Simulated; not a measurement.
C2H5ClFGe at 2 levels of theory: results, times and hardware

C2H5ClFGe has 10 atoms, and is taken here with a charge of +1 and with spin multiplicity 1. A run at the r²SCAN-D4/def2-SVP level (117 basis functions) needed 6.0 s, on 2 threads of an Intel Xeon at 2.5 GHz (Skylake/Cascade Lake). Every run below took under ten seconds.

Neighbour distances include: Ge–F 1.89 Å, Ge–C 2.11 Å, C–Cl 1.82 Å, C–C 1.52 Å. Single points, computed with an electronic-structure code. Each run used 2 threads of an Intel Xeon at 2.5 GHz (Skylake/Cascade Lake).

Method     Basis                     Energy (hartree)  Wall time  Notes
r²SCAN-D4  def2-SVP (117 functions)  −2715.29835       6.0 s      no search from other starts
HF         STO-3G (47 functions)     −2681.79066       1.5 s

No cost ratio is given, since the runs differ in settings.

The r²SCAN-D4/def2-SVP run was launched with:
    dft run input.yaml --threads 2 --pin off --max-ram 4350MiB --events-out events.jsonl --progress --plain --runs-dir runs

Each time is the wall time of a single run on a host shared with other jobs, which makes it rough. The times of the program are those of a development build of December 2026. Unless noted, its times include a search for a lower state from other starts. The results hold for the settings shown, and need not be converged.
